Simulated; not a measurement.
How long does PBE0 take for GeN2H4?

GeN2H4 has 7 atoms, and is taken here as neutral and with spin multiplicity 3, which need not be its ground state. A run at the PBE0-D4/def2-TZVP level (134 basis functions) finished in 3.3 s, on 4 threads of an Arm Neoverse V1. Every run below took under ten seconds.

Neighbour distances: Ge–N 1.83 Å, N–H 1.01 Å. Single points, computed with an electronic-structure code. Settings: def2-TZVP (134 functions); unrestricted; no search from other starts. Hardware for each run: 4 threads of an Arm Neoverse V1.

Method     Energy (hartree)  Wall time  Notes
PBE-D4     −2188.41287       3.8 s      started from an earlier run
r²SCAN-D4  −2188.78977       7.5 s      started from an earlier run
PBE0-D4    −2188.47207       3.3 s

No ratio to PBE-D4 is drawn for r²SCAN-D4 or PBE0-D4, because of different settings or a start from an earlier run.

The PBE0-D4 run was launched with:
    dft run in.yaml --threads 4 --pin off --events-out ev --progress --plain --max-ram 3916MiB

Times are wall-clock times, each measured once on a host shared with other jobs, which makes it rough. The times of the program are those of a development build of December 2026. The results hold for the settings shown, and need not be converged.
